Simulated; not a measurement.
# The cost of calculations on CH5MgSi

CH5MgSi (SMILES C=[SiH][MgH2-]) has 8 atoms, and is taken here with a charge of −1 and with spin multiplicity 1. A run at the CCSD(T)/def2-SVPD level (105 basis functions) finished in 6.9 s, on 2 threads of an Arm Neoverse V1. Every run below took under ten seconds.

Neighbour distances include: Mg–Si 2.71 Å, Si–C 1.77 Å, Si–H 1.54 Å, Mg–H 1.78 Å. Single points, computed with an electronic-structure code. Each one ran with 2 threads of an Arm Neoverse V1.

| Method | Basis | Energy (hartree) | Correlation energy (hartree) | Wall time | Notes |
| --- | --- | --- | --- | --- | --- |
| MP2 | def2-TZVPPD (205 functions) | −529.81654 | −0.52717 | 3.6 s | 7 frozen orbitals |
| CCSD(T) | def2-SVPD (105 functions) | −529.45478 | −0.38303 | 6.9 s | 7 frozen orbitals |

No cost ratio is given, since the runs differ in settings.

Another geometry was used too. Neighbour distances include: Mg–Si 2.56 Å, Si–C 1.77 Å, Si–H 1.55 Å, Mg–H 1.79 to 1.82 Å. Single point, run with an electronic-structure code. Settings: def2-SVPD (105 functions); no search from other starts. r²SCAN-D4 took 1.8 s on 2 threads of an Arm Neoverse V1. Result: energy −530.37914 hartree.

The CCSD(T)/def2-SVPD run was launched with `dft run input.yaml --threads 2 --pin off --max-ram 4350MiB --events-out events.jsonl --progress --plain --runs-dir runs`.

Each time is the wall time of a single run on a shared host, where other jobs can slow it. The times of the program are those of a development build of December 2026. Unless noted, its times include a search for a lower state from other starts. Results belong to these settings; their convergence is not shown here.
